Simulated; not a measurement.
The cost of calculations on C8H20NbO4

C8H20NbO4 has 33 atoms, and is taken here with a charge of −1 and with spin multiplicity 3, which need not be its ground state. A run at the PBE0-D4/def2-TZVP level (532 basis functions) finished in 10 s, on one NVIDIA H100 GPU and 2 threads of an AMD EPYC 7R13 (Zen 3).

Neighbour distances: Nb–O 1.90 to 1.91 Å, C–O 1.40 Å, C–C 1.52 Å, C–H 1.10 to 1.11 Å. Single points, run with an electronic-structure code. Settings: def2-TZVP (532 functions); unrestricted; no search from other starts; density fitting; core potential. Each one ran with one NVIDIA H100 GPU and 2 threads of an AMD EPYC 7R13 (Zen 3).

Method   Energy (hartree)  Wall time  Notes
PBE-D4   −674.43841        8.5 s      started from an earlier run
B97M-V   −675.07161        20 s       started from an earlier run
PBE0-D4  −674.43537        10 s

No ratio to PBE-D4 is drawn for B97M-V or PBE0-D4, because of different settings or a start from an earlier run. The highest filled level lies above zero in at least one run, where the extra charge is then held only by the finite basis.

The PBE0-D4 run was launched with:
    dft run in.yaml --threads 2 --pin off --events-out ev --progress --plain --max-ram 32768MiB --backend cuda --devices 0, --max-vram 18GiB

Each time is the wall time of a single run on a shared host, where other jobs can slow it. Other jobs may have used the GPU too. The program was a development build of December 2026, and later builds may differ in speed. The results hold for the settings shown, and need not be converged.
